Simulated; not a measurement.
# What r²SCAN and CCSD(T) cost for C6H4BrNO

C6H4BrNO (SMILES O=Cc1ccnc(Br)c1) has 13 atoms, and is taken here as neutral and with spin multiplicity 1. A run at the CCSD(T)/def2-SVP level (164 basis functions) took 3.9 min, on 2 threads of an Intel Xeon at 2.5 GHz (Skylake/Cascade Lake).

Neighbour distances include: C–Br 1.92 Å, C–O 1.22 Å, C–N 1.32 to 1.35 Å, C–C 1.40 to 1.49 Å. Single points, run with an electronic-structure code. Each one ran with 2 threads of an Intel Xeon at 2.5 GHz (Skylake/Cascade Lake).

| Method | Basis | Energy (hartree) | Correlation energy (hartree) | Wall time | Notes |
| --- | --- | --- | --- | --- | --- |
| MP2 | def2-TZVPP (352 functions) | −2933.00983 | −1.63280 | 79 s | 17 frozen orbitals |
| CCSD(T) | def2-SVP (164 functions) | −2932.08260 | −1.42685 | 3.9 min | 17 frozen orbitals |

No cost ratio is given, since the runs differ in settings.

Another geometry was used too. Neighbour distances include: C–Br 1.90 Å, C–O 1.20 Å, C–N 1.31 to 1.32 Å, C–C 1.38 to 1.48 Å. Single point, run with an electronic-structure code. Settings: def2-SVP (164 functions); no search from other starts. r²SCAN-D4 took 8.4 s on 2 threads of an Intel Xeon at 2.5 GHz (Skylake/Cascade Lake). Result: energy −2934.37989 hartree, HOMO–LUMO gap 3.31 eV.

The CCSD(T)/def2-SVP run was launched with `dft run input.yaml --threads 2 --pin off --max-ram 5220MiB --events-out events.jsonl --progress --plain --runs-dir runs`.

Each time is the wall time of a single run on a host shared with other jobs, which makes it rough. The times of the program are those of a development build of December 2026. Unless noted, its times include a search for a lower state from other starts. The results hold for the settings shown, and need not be converged.
